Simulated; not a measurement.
# C2H6Li2 at 3 levels of theory: results, times and hardware

C2H6Li2 has 10 atoms, and is taken here as neutral and with spin multiplicity 3, which need not be its ground state. A run at the PBE0-D4/def2-TZVP level (126 basis functions) finished in 3.2 s, on 4 threads of an Arm Neoverse V1. Every run below took under ten seconds.

Neighbour distances: Li–C 2.09 Å, Li–Li 2.15 Å, C–H 1.10 Å. Single points, run with an electronic-structure code. Settings: def2-TZVP (126 functions); unrestricted; no search from other starts. Each one ran with 4 threads of an Arm Neoverse V1.
- PBE-D4 (started from an earlier run): 1.4 s; energy −94.59473 hartree
- r²SCAN-D4 (started from an earlier run): 2.9 s; energy −94.68895 hartree
- PBE0-D4: 3.2 s; energy −94.60693 hartree

No ratio to PBE-D4 is drawn for r²SCAN-D4 or PBE0-D4, because of different settings or a start from an earlier run.

The PBE0-D4 run was launched with `dft run in.yaml --threads 4 --pin off --events-out ev --progress --plain --max-ram 3916MiB`.

Each time is the wall time of a single run on a shared host, where other jobs can slow it. The times of the program are those of a development build of December 2026. The results hold for the settings shown, and need not be converged.
